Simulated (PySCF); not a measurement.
How long does PBE0 take for C2H3N3?

C2H3N3 (SMILES c1cn[nH]n1) has 8 atoms, and is taken here as neutral and with spin multiplicity 1. A run at the PBE0-D3(BJ)/jun-cc-pV(T+d)Z level (237 basis functions) took 13 s in PySCF, on 1 thread of an Arm Neoverse N1. Every run below took under a minute.

Neighbour distances include: N–N 1.31 Å, C–N 1.33 Å, C–C 1.41 Å, N–H 1.01 Å. Single points, computed with PySCF 2.14.0 (with in-house routines). Settings: density fitting. Hardware for each run: 1 thread of an Arm Neoverse N1.

Method         Basis                            Energy (hartree)  HOMO–LUMO gap (eV)  Dipole (D)  Wall time
BP86-D3(BJ)    def2-TZVP (173 functions)        −242.34624        5.63                0.02        17 s
r²SCAN-D3(BJ)  def2-TZVP (173 functions)        −242.19865        5.99                0.03        26 s
HF             def2-TZVP (173 functions)        −240.86836        14.09               0.21        2.2 s
B97-2          def2-TZVP (173 functions)        −242.24066        7.46                0.06        7.0 s
HSE06          def2-TZVP (173 functions)        −242.07382        7.01                0.06        18 s
PBE0-D3(BJ)    def2-TZVP (173 functions)        −242.05808        7.81                0.06        7.8 s
PBE0-D3(BJ)    jun-cc-pV(T+d)Z (237 functions)  −242.05316        7.73                0.13        13 s

On like hardware and at like settings, PBE0-D3(BJ)/def2-TZVP took about 0.46 times as long as BP86-D3(BJ)/def2-TZVP. A ratio under one can come from fewer iterations or a quieter host. No ratio to BP86-D3(BJ)/def2-TZVP is drawn for r²SCAN-D3(BJ)/def2-TZVP or PBE0-D3(BJ)/jun-cc-pV(T+d)Z, since the runs differ in settings.

Times are wall-clock times, each measured once on a shared host, where other jobs can slow it. The results hold for the settings shown, and need not be converged.
